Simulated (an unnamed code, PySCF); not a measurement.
C7H6 at 15 levels of theory: results, times and hardware

C7H6 (SMILES C#CC1(C#C)CC1) has 13 atoms, and is taken here as neutral and with spin multiplicity 1. A run at the CCSD(T)/def2-TZVPP level (301 basis functions) needed 11 min in the unnamed code, on 4 threads of an Intel Xeon Platinum 8375C (Ice Lake).

Neighbour distances: C–C 1.20 to 1.52 Å, C–H 1.06 to 1.08 Å. Single points, computed with the unnamed code. Each one ran with 4 threads of an Intel Xeon Platinum 8375C (Ice Lake).

Method     Basis                       Energy (hartree)  Correlation energy (hartree)  HOMO–LUMO gap (eV)  Dipole (D)  Wall time  Notes
LDA        def2-TZVPP (301 functions)  −267.76188        –                             5.34                –           2.7 s
BLYP-D4    def2-TZVPP (301 functions)  −270.18893        –                             5.39                –           4.3 s
B97M-V     def2-TZVPP (301 functions)  −270.29100        –                             5.95                –           12 s
r²SCAN-D4  def2-TZVPP (301 functions)  −270.11286        –                             5.86                1.19        7.0 s      also forces
HSE06-D4   def2-TZVPP (301 functions)  −269.93475        –                             6.75                –           4.8 s
PBE0-D4    def2-TZVPP (301 functions)  −269.95129        –                             7.53                –           4.9 s
ωB97X-V    def2-TZVPP (301 functions)  −270.19836        –                             11.98               –           9.5 s
PBE-QIDH   def2-TZVPP (301 functions)  −269.89767        –                             –                   –           10 s       7 frozen orbitals
MP2        def2-QZVPP (579 functions)  −269.67093        −1.16006                      –                   –           41 s       7 frozen orbitals
RPA@PBE    def2-TZVPP (301 functions)  −270.17641        −1.73586                      –                   –           7.5 s      7 frozen orbitals
CCSD(T)    def2-TZVPP (301 functions)  −269.67774        −1.17798                      –                   –           11 min     7 frozen orbitals

On like hardware and at like settings, PBE-QIDH/def2-TZVPP took about 3.7 times as long as LDA/def2-TZVPP, RPA@PBE/def2-TZVPP about 2.8 times and CCSD(T)/def2-TZVPP about 230 times. No ratio to LDA/def2-TZVPP is drawn for r²SCAN-D4/def2-TZVPP or MP2/def2-QZVPP, since the runs differ in settings.

Another geometry was used too. Neighbour distances: C–C 1.20 to 1.52 Å, C–H 1.05 to 1.08 Å. Single points, run with PySCF 2.14.0. Settings: 6-31G* (110 functions). Hardware for each run: 1 thread of an Intel Xeon at 2.7 GHz.

Method   Energy (hartree)  Correlation energy (hartree)  HOMO–LUMO gap (eV)  Dipole (D)  Notes
PBE      −269.80093        –                             5.63                1.05
r²SCAN   −269.99224        –                             6.08                1.08
B3LYP    −270.16459        –                             7.39                1.01
B2PLYP   −269.85948        –                             –                   –           7 frozen orbitals
CCSD(T)  −269.34902        −0.95252                      –                   –           7 frozen orbitals

The CCSD(T)/def2-TZVPP run was launched with:
    dft run in.yaml --threads 4 --pin off --events-out ev --progress --plain --max-ram 10444MiB

Times are wall-clock times, each measured once on a host shared with other jobs, which makes it rough. The times of the unnamed code are those of a development build of December 2026. Unless noted, its times include a search for a lower state from other starts. Results belong to these settings; their convergence is not shown here.
